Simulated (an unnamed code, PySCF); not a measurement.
# What r²SCAN and CCSD(T) cost for C3H3F3Se

C3H3F3Se (SMILES FC1[Se]C(F)C1F) has 10 atoms, and is taken here as neutral and with spin multiplicity 1. A run at the CCSD(T)/def2-SVP level (131 basis functions) took 34 s in the unnamed code, on 4 threads of an Arm Neoverse V1.

Neighbour distances: C–Se 1.99 to 2.02 Å, C–F 1.36 to 1.38 Å, C–C 1.52 to 1.54 Å, C–H 1.11 Å. Single points, run with the unnamed code. Hardware for each run: 4 threads of an Arm Neoverse V1.
- MP2 (def2-TZVPP, 276 functions; 15 frozen orbitals): 7.5 s; energy −2815.13868 hartree, correlation energy −1.50376 hartree
- CCSD(T) (def2-SVP, 131 functions; 15 frozen orbitals): 34 s; energy −2814.07252 hartree, correlation energy −1.24794 hartree

No cost ratio is given, since the runs differ in settings.

Another geometry was used too. Neighbour distances: C–Se 2.12 Å, C–F 1.32 to 1.38 Å, C–C 1.59 to 1.60 Å, C–H 1.06 to 1.18 Å. The geometry need not be a minimum. NMR calculation, run with PySCF 2.14.0 (with in-house routines). Settings: pcSseg-1 (158 functions); density fitting; PBE0. Result: mean C shielding 74.6 ppm, mean H shielding 24.04 ppm, HOMO–LUMO gap 5.42 eV.

Another geometry was used too. Neighbour distances: C–Se 1.99 to 2.00 Å, C–F 1.35 to 1.36 Å, C–C 1.52 to 1.53 Å, C–H 1.09 to 1.10 Å. Single point, run with the unnamed code. Settings: def2-SVP (131 functions); no search from other starts. r²SCAN-D4 took 1.8 s on 4 threads of an Arm Neoverse V1. Result: energy −2816.35482 hartree.

The CCSD(T)/def2-SVP run was launched with `dft run input.yaml --threads 4 --pin off --max-ram 7830MiB --events-out events.jsonl --progress --plain --runs-dir runs`.

Each time is the wall time of a single run on a host shared with other jobs, which makes it rough. The unnamed code was a development build of December 2026, and later builds may differ in speed. Unless noted, its times include a search for a lower state from other starts. Results belong to these settings; their convergence is not shown here.
